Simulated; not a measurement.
# The cost of calculations on Ga12CO18

The system is a supercell of composition Ga12CO18 with a charge of −1 per cell. A run at the HSE06 level (31 atoms, 1×1×1 shifted k mesh) took 95 s, on 8 threads of an Arm Neoverse V1, building on an earlier run. Every run below took under five minutes.

Cell: 31 atoms, edges of 9.250, 5.877 and 6.416 Å, angles of 103.3°, 103.9° and 90°, 10.61 Å³ per atom. Single points with forces, run with an electronic-structure code. Settings: a 1×1×1 shifted k mesh; spin-polarised; total moment held. Hardware for each run: 8 threads of an Arm Neoverse V1.
- LDA (plane waves to 420 eV with PAW (an earlier set)): 5.6 s; gap 0.81 eV, largest force 0.600 eV/Å, net moment 1.00 μB
- PBE (plane waves to 550 eV with PAW (an earlier set)): 7.9 s; gap 1.18 eV, largest force 0.030 eV/Å, net moment 1.00 μB
- r²SCAN (plane waves to 500 eV with PAW (an earlier set)): 12 s; gap 1.86 eV, largest force 0.338 eV/Å, net moment 1.00 μB
- HSE06 (plane waves to 420 eV with PAW (an earlier set); started from an earlier run; also populations, field gradients and analysis of states): 95 s; gap 2.71 eV, largest force 0.302 eV/Å, net moment 1.00 μB

No ratio to PBE is drawn for r²SCAN or HSE06, since the runs differ in settings. The gap is 1.90 eV wider with HSE06 than with LDA. At one k point in this cell, the results of HSE06 may be off.

The HSE06 run was launched with `dft run input.yaml --threads 8 --pin off --max-ram 18841MiB --backend cpu --events-out ev --progress --plain --runs-dir out`.

Times are wall-clock times, each measured once on a shared host, where other jobs can slow it. The program was a development build of December 2026, and later builds may differ in speed. With spin, its times can include a search for a lower state. Gaps lie between the cell's highest filled and lowest empty level on the k mesh. The 1×1×1 mesh is coarse, and a denser one would cost more. Results belong to these settings; their convergence is not shown here.
